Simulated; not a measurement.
Timings for GeSiHSBr: HF and r²SCAN

GeSiHSBr (SMILES S[Si]#[Ge][Br]) has 5 atoms, and is taken here as neutral and with spin multiplicity 1. A run at the r²SCAN-D4/def2-SVP level (105 basis functions) finished in 8.1 s, on 1 thread of an AMD EPYC (Zen 3).

Neighbour distances: Ge–Br 2.37 Å, Ge–Si 2.52 Å, Si–S 2.23 Å, S–H 1.33 Å. Single points, computed with an electronic-structure code. Hardware for each run: 1 thread of an AMD EPYC (Zen 3).

Method     Basis                     Energy (hartree)  HOMO–LUMO gap (eV)  Wall time  Notes
r²SCAN-D4  def2-SVP (105 functions)  −5338.60829       0.83                8.1 s      no search from other starts
HF         STO-3G (55 functions)     −5275.74878       –                   1.9 s

No cost ratio is given, since the runs differ in settings.

The r²SCAN-D4/def2-SVP run was launched with:
    dft run input.yaml --threads 1 --pin off --max-ram 2610MiB --events-out events.jsonl --progress --plain --runs-dir runs

Times are wall-clock times, each measured once on a shared host, where other jobs can slow it. The program was a development build of December 2026, and later builds may differ in speed. Unless noted, its times include a search for a lower state from other starts. Results belong to these settings; their convergence is not shown here.
